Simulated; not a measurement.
# Timings for Zr32ZnO64: PBEsol and HSE06

The system is a supercell of composition Zr32ZnO64 with a charge of +1 per cell. A run at the HSE06 level (97 atoms, 1×1×1 shifted k mesh) took 67 s, on one NVIDIA GB200 GPU and 8 threads of an Arm Neoverse V2. Every run below took under five minutes.

Cell: 97 atoms, edges of 10.256, 10.423 and 10.590 Å, angles of 90°, 99.6° and 90°, 11.51 Å³ per atom. Single point with forces, populations and analysis of states, computed with an electronic-structure code. Settings: plane waves to 420 eV with PAW; a 1×1×1 shifted k mesh; spin-polarised; symmetry off. HSE06 took 67 s on one NVIDIA GB200 GPU and 8 threads of an Arm Neoverse V2. Result: gap 1.28 eV, largest force 0.274 eV/Å, net moment 1.00 μB.

Starting cell: 97 atoms, edges of 10.256, 10.423 and 10.590 Å, angles of 90°, 99.6° and 90°, 11.51 Å³ per atom. Its atoms' positions may differ from those above. Relaxation of the atoms, computed with an electronic-structure code. Further output: populations. Settings: plane waves to 420 eV with PAW; a 1×1×1 shifted k mesh; spin-polarised; symmetry off. PBEsol took 12 s on one NVIDIA GB200 GPU and 8 threads of an Arm Neoverse V2. Result: gap 0.35 eV, net moment 1.00 μB.

The HSE06 run was launched with `dft run in.yaml --threads 8 --pin off --max-ram 118750MiB --runs-dir r --events-out ev --progress --plain --backend cuda --devices 0, --max-vram 170GiB`.

Each time is the wall time of a single run on a host shared with other jobs, which makes it rough. Other jobs may have used the GPU too. The times of the program are those of a development build of December 2026. With spin, its times can include a search for a lower state. Gaps lie between the cell's highest filled and lowest empty level on the k mesh. The results hold for the settings shown, and need not be converged.
